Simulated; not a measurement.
# Ti2Te3 at 7 levels of theory: results, times and hardware

Ti2Te3 has 5 atoms, and is taken here as neutral and with spin multiplicity 5, which need not be its ground state. A run at the MP2/def2-TZVP level (240 basis functions) needed 80 s, on 4 threads of an Arm Neoverse V2, building on an earlier run. Every run below took under five minutes.

Neighbour distances: Ti–Te 2.69 Å, Ti–Ti 2.24 Å. Single points, run with an electronic-structure code. Settings: unrestricted; no search from other starts. Each run used 4 threads of an Arm Neoverse V2.

| Method | Basis | Energy (hartree) | Correlation energy (hartree) | Wall time | Notes |
| --- | --- | --- | --- | --- | --- |
| PBE-D4 | def2-TZVP (240 functions) | −2502.74752 | – | 11 s | core potential; started from an earlier run |
| r²SCAN-D4 | def2-TZVP (240 functions) | −2503.44063 | – | 26 s | core potential; started from an earlier run |
| HF | STO-3G (117 functions) | −21321.06883 | – | 23 s |  |
| HSE06-D4 | def2-TZVP (240 functions) | −2502.77313 | – | 41 s | core potential; started from an earlier run |
| PBE0-D4 | def2-TZVP (240 functions) | −2502.79252 | – | 42 s | core potential; started from an earlier run |
| r²SCANh-D4 | def2-TZVP (240 functions) | −2503.37032 | – | 55 s | core potential; started from an earlier run |
| MP2 | def2-TZVP (240 functions) | −2499.98190 | −2.01114 | 80 s | 22 frozen orbitals; core potential; started from an earlier run |

No ratio to PBE-D4/def2-TZVP is drawn for the higher levels, because of a start from an earlier run. ⟨S²⟩ of the unrestricted determinant reaches 6.28, against 6.00 for a pure spin state.

The MP2/def2-TZVP run was launched with `dft run in.yaml --threads 4 --pin off --events-out ev --progress --plain --max-ram 4787MiB`.

Each time is the wall time of a single run on a host shared with other jobs, which makes it rough. The program was a development build of December 2026, and later builds may differ in speed. Results belong to these settings; their convergence is not shown here.
